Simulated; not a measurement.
Au2Cu: results and run times by method

Au2Cu has 3 atoms, and is taken here with a charge of −1 and with spin multiplicity 3, which need not be its ground state. A run at the PBE0-D4/def2-TZVPD level (134 basis functions) finished in 4.5 s, on 4 threads of an Arm Neoverse V2. Every run below took under ten seconds.

Neighbour distances: Au–Au 2.76 Å, Au–Cu 2.47 Å. Single points, computed with an electronic-structure code. Settings: def2-TZVPD (134 functions); unrestricted; no search from other starts; core potential. Hardware for each run: 4 threads of an Arm Neoverse V2.

Method     Energy (hartree)  Wall time  Notes
PBE-D4     −1911.94827       2.7 s      started from an earlier run
r²SCAN-D4  −1912.20416       7.0 s      started from an earlier run
PBE0-D4    −1911.83508       4.5 s

No ratio to PBE-D4 is drawn for r²SCAN-D4 or PBE0-D4, because of different settings or a start from an earlier run. The highest filled level lies above zero in at least one run, where the extra charge is then held only by the finite basis.

The PBE0-D4 run was launched with:
    dft run in.yaml --threads 4 --pin off --events-out ev --progress --plain --max-ram 3916MiB

Times are wall-clock times, each measured once on a shared host, where other jobs can slow it. The program was a development build of December 2026, and later builds may differ in speed. Results belong to these settings; their convergence is not shown here.
